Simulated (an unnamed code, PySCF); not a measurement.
What r²SCAN cost for C7H6O2

C7H6O2 (SMILES C=C1C=CC1=CC(=O)O) has 15 atoms, and is taken here as neutral and with spin multiplicity 1.

Neighbour distances: C–O 1.21 to 1.35 Å, C–C 1.32 to 1.50 Å, O–H 0.97 Å, C–H 1.07 to 1.08 Å. Single points, computed with the unnamed code. Each run used 4 threads of an Arm Neoverse V1.

Method     Basis                     Energy (hartree)  Wall time  Notes
r²SCAN-D4  def2-SVP (156 functions)  −420.18468        2.1 s      no search from other starts
HF         STO-3G (51 functions)     −412.84959        0.22 s

No ratio is drawn from the two times, since the runs differ in settings.

Another geometry was used too. Neighbour distances: C–O 1.21 to 1.35 Å, C–C 1.32 to 1.49 Å, O–H 0.97 Å, C–H 1.07 to 1.08 Å. TDDFT calculation with polarisability and fields on a grid, run with PySCF 2.14.0 (with in-house routines). Settings: def2-SVPD (234 functions); density fitting; PBE0 (6 singlets and 2 triplets) on 1 thread of an AMD EPYC 7R13 (Zen 3). Result: lowest singlet excitation 4.20 eV, HOMO–LUMO gap 5.27 eV.

The r²SCAN-D4/def2-SVP run was launched with:
    dft run input.yaml --threads 4 --pin off --max-ram 8700MiB --events-out events.jsonl --progress --plain --runs-dir runs

Times are wall-clock times, each measured once on a shared host, where other jobs can slow it. The unnamed code was a development build of December 2026, and later builds may differ in speed. Unless noted, its times include a search for a lower state from other starts. The results hold for the settings shown, and need not be converged.
